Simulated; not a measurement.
# C2H7NZn at 11 levels of theory: results, times and hardware

C2H7NZn (SMILES C[N](C)[ZnH]) has 11 atoms, and is taken here as neutral and with spin multiplicity 1. A run at the CCSD(T)/def2-TZVPP level (255 basis functions) took 2.2 min, on 4 threads of an Arm Neoverse V2.

Neighbour distances: Zn–N 1.81 Å, C–N 1.44 Å, Zn–H 1.52 Å, C–H 1.09 to 1.10 Å. Single points, computed with an electronic-structure code. Hardware for each run: 4 threads of an Arm Neoverse V2.

| Method | Basis | Energy (hartree) | Correlation energy (hartree) | HOMO–LUMO gap (eV) | Dipole (D) | Wall time | Notes |
| --- | --- | --- | --- | --- | --- | --- | --- |
| BLYP-D4 | def2-TZVPP (255 functions) | −1914.63363 | – | 3.38 | – | 2.0 s |  |
| revPBE-D4 | def2-TZVPP (255 functions) | −1914.46150 | – | 3.47 | – | 1.9 s |  |
| B97M-V | def2-TZVPP (255 functions) | −1914.23548 | – | 3.75 | – | 8.0 s |  |
| r²SCAN-D4 | def2-TZVPP (255 functions) | −1914.50385 | – | 4.02 | 0.31 | 3.9 s | also forces |
| HSE06-D4 | def2-TZVPP (255 functions) | −1914.17958 | – | 4.59 | – | 2.9 s |  |
| LC-ωPBE | def2-TZVPP (255 functions) | −1914.29059 | – | 9.88 | – | 2.2 s |  |
| PBE0-D4 | def2-TZVPP (255 functions) | −1914.18984 | – | 5.35 | – | 2.6 s |  |
| B2PLYP | def2-TZVPP (255 functions) | −1914.19599 | – | – | – | 4.7 s | 12 frozen orbitals |
| MP2 | def2-QZVPP (481 functions) | −1913.28821 | −1.16135 | – | – | 18 s | 12 frozen orbitals |
| RPA@PBE | def2-TZVPP (255 functions) | −1913.61529 | −1.60804 | – | – | 4.3 s | 12 frozen orbitals |
| CCSD(T) | def2-TZVPP (255 functions) | −1913.19078 | −1.11236 | – | – | 2.2 min | 12 frozen orbitals |

With matching settings and hardware, B2PLYP/def2-TZVPP took about 2.4 times as long as BLYP-D4/def2-TZVPP, RPA@PBE/def2-TZVPP about 2.2 times and CCSD(T)/def2-TZVPP about 68 times. No ratio to BLYP-D4/def2-TZVPP is drawn for r²SCAN-D4/def2-TZVPP or MP2/def2-QZVPP, since the runs differ in settings.

The CCSD(T)/def2-TZVPP run was launched with `dft run in.yaml --threads 4 --pin off --events-out ev --progress --plain --max-ram 10444MiB`.

Each time is the wall time of a single run on a host shared with other jobs, which makes it rough. The times of the program are those of a development build of December 2026. Unless noted, its times include a search for a lower state from other starts. Results belong to these settings; their convergence is not shown here.
